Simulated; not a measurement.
# The cost of calculations on Li4B2O5

The system is a periodic cell of composition Li4B2O5. A run at the r²SCAN level (22 atoms, 4×4×4 k mesh) took 32 s, on 1 thread of an Intel Xeon 6975P-C (Granite Rapids).

Cell: 22 atoms, space group C2/c, edges of 6.017, 6.017 and 6.057 Å, angles of 105°, 105° and 73.2°, 9.03 Å³ per atom. Single points with forces, stress, populations and field gradients, computed with an electronic-structure code. Settings: a 4×4×4 k mesh; no spin polarisation. Each one ran with 1 thread of an Intel Xeon 6975P-C (Granite Rapids).
- PBE (plane waves to 420 eV with PAW): 15 s; gap 5.01 eV, pressure −0.4 GPa, largest force 0.160 eV/Å
- r²SCAN (plane waves to 500 eV with PAW): 32 s; gap 5.58 eV, pressure −4.0 GPa, largest force 0.348 eV/Å

No cost ratio is given, since the runs differ in settings.

The r²SCAN run was launched with `dft run input.yaml --threads 1 --pin off --max-ram 2560MiB --backend cpu --events-out ev --progress --plain --runs-dir out`.

Each time is the wall time of a single run on a host shared with other jobs, which makes it rough. The program was a development build of December 2026, and later builds may differ in speed. Gaps are read on the k mesh, which can miss the band edges. Results belong to these settings; their convergence is not shown here.
